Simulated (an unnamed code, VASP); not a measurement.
# MgCl2: results and run times by method

The system is a crystal of composition MgCl2. A run at the HSE06 level (3 atoms, 6×6×4 k mesh) took 9.0 min in the unnamed code, on 1 thread of an Intel Xeon Platinum 8488C (Sapphire Rapids).

Cell: 3 atoms, space group C2/m, edges of 3.674, 3.674 and 7.049 Å, angles of 103.5°, 103.5° and 60°, 26.46 Å³ per atom. Single points, run with the unnamed code. Settings: no spin polarisation. Hardware for each run: 1 thread of an Intel Xeon Platinum 8488C (Sapphire Rapids).

| Method | Basis | k mesh | Gap (eV) | Pressure (GPa) | Largest force (eV/Å) | Wall time | Notes |
| --- | --- | --- | --- | --- | --- | --- | --- |
| PBE | PAW, 420 eV | 8×8×4 | 5.67 | 0.0 | 0.002 | 34 s | also forces, stress, bands on a path, DOS, Bader charges, populations and fields on a grid |
| r²SCAN | PAW, 500 eV | 8×8×4 | 6.53 | – | – | 9.8 s | started from an earlier run; also analysis of states |
| HSE06 | PAW, 420 eV | 6×6×4 | 7.07 | −0.9 | 0.153 | 9.0 min | also forces, stress, bands on a path, DOS, populations and fields on a grid |

No ratio to PBE is drawn for r²SCAN or HSE06, since the runs differ in settings.

Starting cell: 3 atoms, space group C2/m, edges of 3.643, 3.643 and 6.043 Å, angles of 91.3°, 91.3° and 60°, 23.14 Å³ per atom. Relaxation of cell and atoms, computed with VASP 6.6.1. Settings: plane waves to 660 eV with PAW (Cl, Mg); an 8×8×4 k mesh; no spin polarisation; r²SCAN. Result: relaxed volume 23.06 Å³/atom, gap 6.50 eV.

r²SCAN includes a first relaxation with PBE.

The HSE06 run was launched with `dft run input.yaml --threads 1 --pin off --max-ram 2560MiB --backend cpu --events-out ev --progress --plain --runs-dir out`.

Times are wall-clock times, each measured once on a host shared with other jobs, which makes it rough. The times of the unnamed code are those of a development build of December 2026. Gaps are read on the k mesh, which can miss the band edges. The results hold for the settings shown, and need not be converged.
